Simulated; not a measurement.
# What HF and r²SCAN cost for C4H4BrCl

C4H4BrCl (SMILES C#CCC(Cl)Br) has 10 atoms, and is taken here as neutral and with spin multiplicity 1. A run at the r²SCAN-D4/def2-SVP level (126 basis functions) took 3.0 s, on 2 threads of an Intel Xeon at 2.7 GHz. Every run below took under ten seconds.

Neighbour distances: C–Br 1.96 Å, C–Cl 1.78 Å, C–C 1.20 to 1.52 Å, C–H 1.05 to 1.09 Å. Single points, run with an electronic-structure code. Each run used 2 threads of an Intel Xeon at 2.7 GHz.

| Method | Basis | Energy (hartree) | Wall time | Notes |
| --- | --- | --- | --- | --- |
| r²SCAN-D4 | def2-SVP (126 functions) | −3188.40789 | 3.0 s | no search from other starts |
| HF | STO-3G (51 functions) | −3151.10352 | 0.91 s |  |

No cost ratio is given, since the runs differ in settings.

The r²SCAN-D4/def2-SVP run was launched with `dft run input.yaml --threads 2 --pin off --max-ram 4350MiB --events-out events.jsonl --progress --plain --runs-dir runs`.

Times are wall-clock times, each measured once on a host shared with other jobs, which makes it rough. The program was a development build of December 2026, and later builds may differ in speed. Unless noted, its times include a search for a lower state from other starts. Results belong to these settings; their convergence is not shown here.
